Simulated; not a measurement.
Timings for C12H16O32Ti6: PBE, RPA@PBE and more

C12H16O32Ti6 has 66 atoms, and is taken here as neutral and with spin multiplicity 1. A run at the RPA@PBE/def2-SVP level (882 basis functions) needed 17 s, on one NVIDIA H100 GPU and 11 threads of an AMD EPYC 7R13 (Zen 3), building on an earlier run. Every run below took under a minute.

Neighbour distances include: Ti–Ti 3.32 Å, Ti–O 1.95 to 2.13 Å, C–O 1.27 Å, O–H 0.97 Å. Single points, computed with an electronic-structure code. Settings: no search from other starts. Each run used one NVIDIA H100 GPU and 11 threads of an AMD EPYC 7R13 (Zen 3).

Method     Basis                       Energy (hartree)  Correlation energy (hartree)  HOMO–LUMO gap (eV)  Wall time  Notes
PBE-D4     def2-TZVP (1730 functions)  −7969.67422       –                             2.71                12 s       density fitting; started from an earlier run
r²SCAN-D4  def2-SVP (882 functions)    −7968.45301       –                             2.92                7.5 s      density fitting; started from an earlier run
HF         6-31G (590 functions)       −7949.77687       –                             12.48               6.5 s      density fitting
B3LYP-D4   6-31G (590 functions)       −7971.62845       –                             4.37                7.5 s      density fitting
PBE0-D4    def2-TZVP (1730 functions)  −7969.54821       –                             5.04                20 s       density fitting; started from an earlier run
MP2        def2-SVP (882 functions)    −7957.82664       −9.49230                      –                   14 s       74 frozen orbitals; started from an earlier run
RPA@PBE    def2-SVP (882 functions)    −7961.57946       −14.30466                     –                   17 s       74 frozen orbitals; started from an earlier run

No ratio to PBE-D4/def2-TZVP is drawn for the higher levels, because of different settings or a start from an earlier run.

The RPA@PBE/def2-SVP run was launched with:
    dft run in.yaml --threads 11 --pin off --events-out ev --progress --plain --max-ram 174080MiB --backend cuda --devices 0, --max-vram 75GiB

Each time is the wall time of a single run on a shared host, where other jobs can slow it. The times of the program are those of a development build of December 2026. The results hold for the settings shown, and need not be converged.
